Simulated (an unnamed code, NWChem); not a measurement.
# The cost of calculations on SnH3OCl

SnH3OCl (SMILES [OH][SnH2][Cl]) has 6 atoms, and is taken here as neutral and with spin multiplicity 1. A run at the CCSD(T)/def2-SVPD level (106 basis functions) needed 50 s in the unnamed code, on 1 thread of an Arm Neoverse V1. Every run below took under five minutes.

Neighbour distances: Sn–Cl 2.33 Å, Sn–O 1.95 Å, Sn–H 1.69 to 1.70 Å, O–H 0.96 Å. Single points, run with the unnamed code. Settings: def2-SVPD (106 functions); core potential. Hardware for each run: 1 thread of an Arm Neoverse V1.

| Method | Energy (hartree) | Correlation energy (hartree) | HOMO–LUMO gap (eV) | Wall time | Notes |
| --- | --- | --- | --- | --- | --- |
| BLYP | −751.29524 | – | 5.29 | 9.6 s |  |
| PBE | −751.09655 | – | 5.37 | 9.0 s |  |
| r²SCAN | −751.38596 | – | 6.06 | 18 s |  |
| HF | −749.30750 | – | 13.75 | 4.8 s |  |
| B3LYP | −751.46177 | – | 7.23 | 11 s |  |
| PBE0 | −751.14552 | – | 7.80 | 12 s |  |
| ωB97M-V | −751.27592 | – | 11.81 | 95 s |  |
| MP2 | −749.77935 | −0.47185 | – | 5.7 s | 10 frozen orbitals |
| CCSD(T) | −749.82337 | −0.51587 | – | 50 s | 10 frozen orbitals |

At the same numerical settings on the same kind of machine, r²SCAN took about 1.8 times as long as BLYP, ωB97M-V about 9.9 times and MP2 about 0.59 times. A ratio under one can come from fewer iterations or a quieter host. No ratio to BLYP is drawn for CCSD(T), since the runs differ in settings. MP2 gives 91 % of the correlation energy of CCSD(T).

The geometry is the same as above. Single points with forces, run with NWChem 7.3.0. Settings: core potential.

| Method | Basis | Energy (hartree) | HOMO–LUMO gap (eV) | Dipole (D) | Hardware |
| --- | --- | --- | --- | --- | --- |
| PBE | def2-SVPD | −751.09655 | – | – | 1 thread, Intel Xeon Platinum 8375C (Ice Lake) |
| TPSS | def2-TZVP (136 functions) | −751.56887 | 5.67 | 1.81 | 1 thread, Intel Xeon Platinum 8375C (Ice Lake) |
| HF | def2-TZVP (136 functions) | −749.55926 | 14.13 | 2.11 | 1 thread, Intel Xeon Platinum 8375C (Ice Lake) |
| B3LYP | def2-TZVP (136 functions) | −751.71489 | 7.29 | 1.89 | 1 thread, AMD EPYC 9R45 (Zen 5) |

No ratio to PBE/def2-SVPD is drawn for TPSS/def2-TZVP or B3LYP/def2-TZVP, since the runs differ in hardware or settings.

Neighbour distances at the start: Sn–Cl 2.41 Å, Sn–O 1.96 Å, Sn–H 1.74 Å, O–H 1.01 Å. Geometry optimisations, computed with the unnamed code. Settings: def2-SVP (73 functions); core potential.

| Method | Energy (hartree) | Dipole (D) | Wall time | Hardware |
| --- | --- | --- | --- | --- |
| r²SCAN-D4 | −751.36782 | 2.12 | 22 s | 2 threads, Intel Xeon Platinum 8259CL (Cascade Lake) |
| B3LYP | −751.43957 | 1.98 | 47 s | 1 thread, Arm Neoverse V1 |

No cost ratio is given, since the runs differ in hardware.

The CCSD(T)/def2-SVPD run was launched with `dft run molecule.yaml --threads 1 --pin off --max-ram 2610MiB --events-out events.jsonl --progress --plain --runs-dir runs`.

Times are wall-clock times, each measured once on a shared host, where other jobs can slow it. The times of the unnamed code are those of a development build of December 2026. Unless noted, its times include a search for a lower state from other starts. Results belong to these settings; their convergence is not shown here.
